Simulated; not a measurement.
# SiH3SeO2F: results and run times by method

SiH3SeO2F (SMILES O[Si](O)(F)[SeH]) has 8 atoms, and is taken here as neutral and with spin multiplicity 1. A run at the CCSD(T)/def2-TZVPP level (225 basis functions) finished in 3.5 min, on 4 threads of an Arm Neoverse V1. Every run below took under five minutes.

Neighbour distances include: Si–Se 2.26 Å, Si–F 1.59 Å, Si–O 1.62 to 1.63 Å, Se–H 1.47 Å. Single points, computed with an electronic-structure code. Hardware for each run: 4 threads of an Arm Neoverse V1.

| Method | Basis | Energy (hartree) | Correlation energy (hartree) | HOMO–LUMO gap (eV) | Dipole (D) | Wall time | Notes |
| --- | --- | --- | --- | --- | --- | --- | --- |
| LDA | def2-TZVPP (225 functions) | −2937.19486 | – | 5.27 | – | 1.2 s |  |
| BLYP-D4 | def2-TZVPP (225 functions) | −2943.49553 | – | 5.16 | – | 2.2 s |  |
| B97M-V | def2-TZVPP (225 functions) | −2942.88643 | – | 5.83 | – | 9.5 s |  |
| r²SCAN-D4 | def2-TZVPP (225 functions) | −2943.33647 | – | 5.87 | 1.81 | 5.5 s | also forces |
| HSE06-D4 | def2-TZVPP (225 functions) | −2942.81179 | – | 6.59 | – | 3.6 s |  |
| LC-ωPBE | def2-TZVPP (225 functions) | −2942.92099 | – | 12.31 | – | 2.9 s |  |
| PBE0-D4 | def2-TZVPP (225 functions) | −2942.82607 | – | 7.37 | – | 3.4 s |  |
| B2PLYP | def2-TZVPP (225 functions) | −2942.83955 | – | – | – | 6.0 s | 17 frozen orbitals |
| MP2 | def2-QZVPP (420 functions) | −2941.59994 | −1.49390 | – | – | 23 s | 17 frozen orbitals |
| RPA@PBE | def2-TZVPP (225 functions) | −2941.65658 | −1.68949 | – | – | 5.5 s | 17 frozen orbitals |
| CCSD(T) | def2-TZVPP (225 functions) | −2941.20468 | −1.16790 | – | – | 3.5 min | 17 frozen orbitals |

At the same numerical settings on the same kind of machine, B2PLYP/def2-TZVPP took about 4.8 times as long as LDA/def2-TZVPP, RPA@PBE/def2-TZVPP about 4.4 times and CCSD(T)/def2-TZVPP about 170 times. No ratio to LDA/def2-TZVPP is drawn for r²SCAN-D4/def2-TZVPP or MP2/def2-QZVPP, since the runs differ in settings.

The CCSD(T)/def2-TZVPP run was launched with `dft run in.yaml --threads 4 --pin off --events-out ev --progress --plain --max-ram 10444MiB`.

Each time is the wall time of a single run on a host shared with other jobs, which makes it rough. The times of the program are those of a development build of December 2026. Unless noted, its times include a search for a lower state from other starts. The results hold for the settings shown, and need not be converged.
